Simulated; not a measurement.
# How long does HSE06 take for MnAl15N16?

The system is a supercell of composition MnAl15N16 with a charge of −1 per cell. A run at the HSE06 level (32 atoms, 1×1×1 shifted k mesh) finished in 45 s, on one NVIDIA H100 GPU and 4 threads of an AMD EPYC 7R13 (Zen 3). Every run below took under a minute.

Cell: 32 atoms, edges of 6.228, 6.228 and 9.967 Å, angles of 90°, 90° and 120°, 10.46 Å³ per atom. Single points with forces, populations and analysis of states, computed with an electronic-structure code. Settings: a 1×1×1 shifted k mesh; spin-polarised; symmetry off.
- r²SCAN (plane waves to 500 eV with PAW): 23 s on 4 threads of an AMD EPYC 7R13 (Zen 3); gap 3.16 eV, largest force 0.410 eV/Å, net moment 5.00 μB
- HSE06 (plane waves to 420 eV with PAW): 45 s on one NVIDIA H100 GPU and 4 threads of an AMD EPYC 7R13 (Zen 3); gap 4.65 eV, largest force 0.464 eV/Å, net moment 5.00 μB

No cost ratio is given, since the runs differ in hardware and settings.

The HSE06 run was launched with `dft run in.yaml --threads 4 --pin off --max-ram 61750MiB --runs-dir r --events-out ev --progress --plain --backend cuda --devices 0, --max-vram 37GiB`.

Each time is the wall time of a single run on a shared host, where other jobs can slow it. Other jobs may have used the GPU too. The times of the program are those of a development build of December 2026. With spin, its times can include a search for a lower state. Gaps lie between the cell's highest filled and lowest empty level on the k mesh. The 1×1×1 mesh is coarse, and a denser one would cost more. Results belong to these settings; their convergence is not shown here.
